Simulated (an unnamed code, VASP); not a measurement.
What r²SCAN cost for Y2CdO4

The system is a crystal of composition Y2CdO4. A relaxation of cell and atoms at the r²SCAN+rVV10 level (7 atoms, 4×4×6 k mesh) took 49 s in the unnamed code, on 4 threads of an Arm Neoverse V1.

Starting cell: 7 atoms, space group P-42m, edges of 5.437, 5.437 and 4.190 Å, angles of 90°, 17.69 Å³ per atom. Relaxation of cell and atoms, computed with the unnamed code. Settings: plane waves to 500 eV with PAW; a 4×4×6 k mesh; no spin polarisation. r²SCAN+rVV10 took 49 s on 4 threads of an Arm Neoverse V1. Result: relaxed volume 17.20 Å³/atom, gap 2.88 eV.

The cell is the same as at the start above. Single point with forces, stress and fields on a grid, computed with VASP 6.6.1. Settings: plane waves to 600 eV with PAW (Cd, O, Y_sv); a 6×6×4 k mesh; no spin polarisation; PBEsol. Result: gap 2.40 eV, pressure 0.3 GPa, largest force 0.102 eV/Å.

The r²SCAN+rVV10 run was launched with:
    dft run input.yaml --threads 4 --pin off --max-ram 4608MiB --backend cpu --events-out ev --progress --plain --runs-dir out

Times are wall-clock times, each measured once on a host shared with other jobs, which makes it rough. The unnamed code was a development build of December 2026, and later builds may differ in speed. Gaps are read on the k mesh, which can miss the band edges. The results hold for the settings shown, and need not be converged.
